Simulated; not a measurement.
# What r²SCAN and CCSD(T) cost for LiBHOCl

LiBHOCl (SMILES B=[O+][Li-][Cl]) has 5 atoms, and is taken here as neutral and with spin multiplicity 1. A run at the CCSD(T)/def2-TZVPP level (137 basis functions) took 6.9 s, on 1 thread of an Arm Neoverse V1. Every run below took under ten seconds.

Neighbour distances: Li–Cl 2.06 Å, B–O 1.20 Å, Li–O 1.90 Å, B–H 1.17 Å. Single points, run with an electronic-structure code. Hardware for each run: 1 thread of an Arm Neoverse V1.
- PBE0 (def2-TZVPD, 149 functions; also forces): 4.5 s; energy −568.29741 hartree, HOMO–LUMO gap 4.63 eV, dipole 11.54 D
- CCSD(T) (def2-TZVPP, 137 functions; 7 frozen orbitals): 6.9 s; energy −567.88916 hartree, correlation energy −0.60418 hartree

No cost ratio is given, since the runs differ in settings.

Another geometry was used too. Neighbour distances: Li–Cl 1.99 Å, B–O 1.19 Å, Li–O 1.84 Å, B–H 1.14 Å. Single point, computed with an electronic-structure code. Settings: def2-SVP (60 functions); no search from other starts. r²SCAN-D4 took 1.5 s on 1 thread of an Arm Neoverse V1. Result: energy −568.21182 hartree.

The CCSD(T)/def2-TZVPP run was launched with `dft run input.yaml --threads 1 --pin off --max-ram 2610MiB --events-out events.jsonl --progress --plain --runs-dir runs`.

Each time is the wall time of a single run on a host shared with other jobs, which makes it rough. The times of the program are those of a development build of December 2026. Unless noted, its times include a search for a lower state from other starts. The results hold for the settings shown, and need not be converged.
